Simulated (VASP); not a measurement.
# BeB32As32: results and run times by method

The system is a supercell of composition BeB32As32 with a charge of +2 per cell. A run at the HSE06 level (65 atoms, 1×1×1 shifted k mesh) finished in 21 min in VASP, with 1 MPI rank on an Intel Xeon.

Cell: 65 atoms, edges of 9.536 Å, angles of 90°, 13.34 Å³ per atom. Single points with forces and stress, computed with VASP 6.6.1. Settings: plane waves to 420 eV with PAW (As, B, Be); a 1×1×1 shifted k mesh; no spin polarisation; symmetry off. Hardware for each run: 1 MPI rank on an Intel Xeon.

| Method | Largest force (eV/Å) | Wall time | Notes |
| --- | --- | --- | --- |
| PBEsol | 0.046 | 3.3 min |  |
| HSE06 | 0.143 | 21 min | PRECFOCK = Fast |

At the same numerical settings on the same kind of machine, HSE06 took about 6.3 times as long as PBEsol. The time of HSE06 includes a first step with PBE, which took 3.3 min.

Each step of the HSE06 run was launched with `mpirun -np 1 vasp_std > vasp.out`.

Times are wall-clock times, each measured once on a shared host, where other jobs can slow it. The results hold for the settings shown, and need not be converged.
